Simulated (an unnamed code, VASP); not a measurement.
# How long does r²SCAN take for WBiN3?

The system is a crystal of composition WBiN3. A relaxation of cell and atoms at the r²SCAN+rVV10 level (10 atoms, 6×6×4 k mesh) finished in 37 s in the unnamed code, on 4 threads of an Arm Neoverse V1.

Starting cell: 10 atoms, space group P6_3/mmc, edges of 5.471, 5.471 and 5.108 Å, angles of 90°, 90° and 120°, 13.24 Å³ per atom. Relaxation of cell and atoms, computed with the unnamed code. Settings: plane waves to 500 eV with PAW; a 6×6×4 k mesh; no spin polarisation. r²SCAN+rVV10 took 37 s on 4 threads of an Arm Neoverse V1. Result: relaxed volume 13.39 Å³/atom, gap 0.04 eV.

The cell is the same as at the start above. Single point with forces and stress, computed with VASP 6.6.1. Settings: plane waves to 520 eV with PAW (Bi_d, N, W_sv); a 6×6×6 k mesh; no spin polarisation; PBEsol with 1 MPI rank on an AMD EPYC 7R43 (Zen 3). Result: no gap, pressure 0.8 GPa, largest force 0.116 eV/Å.

The r²SCAN+rVV10 run was launched with `dft run input.yaml --threads 4 --pin off --max-ram 4608MiB --backend cpu --events-out ev --progress --plain --runs-dir out`.

Each time is the wall time of a single run on a shared host, where other jobs can slow it. The times of the unnamed code are those of a development build of December 2026. Gaps are read on the k mesh, which can miss the band edges. The results hold for the settings shown, and need not be converged.
